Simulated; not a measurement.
# The cost of calculations on RhCu3N4

The system is a crystal of composition RhCu3N4. A run at the r²SCAN level (8 atoms, 8×8×8 k mesh) finished in 50 s, on 1 thread of an Arm Neoverse V1. Every run below took under a minute.

Cell: 8 atoms, space group P-43m, edges of 4.501 Å, angles of 90°, 11.40 Å³ per atom. Single points with forces and stress, run with an electronic-structure code. Settings: no spin polarisation. Each one ran with 1 thread of an Arm Neoverse V1.

| Method | Basis | k mesh | Gap (eV) | Pressure (GPa) | Largest force (eV/Å) | Wall time |
| --- | --- | --- | --- | --- | --- | --- |
| PBE | PAW, 420 eV | 6×6×6 | none | 0.1 | 0.010 | 12 s |
| r²SCAN | PAW, 500 eV | 8×8×8 | none | −4.9 | 0.110 | 50 s |

No cost ratio is given, since the runs differ in settings.

The r²SCAN run was launched with `dft run input.yaml --threads 1 --pin off --max-ram 2560MiB --backend cpu --events-out ev --progress --plain --runs-dir out`.

Each time is the wall time of a single run on a shared host, where other jobs can slow it. The program was a development build of December 2026, and later builds may differ in speed. The results hold for the settings shown, and need not be converged.
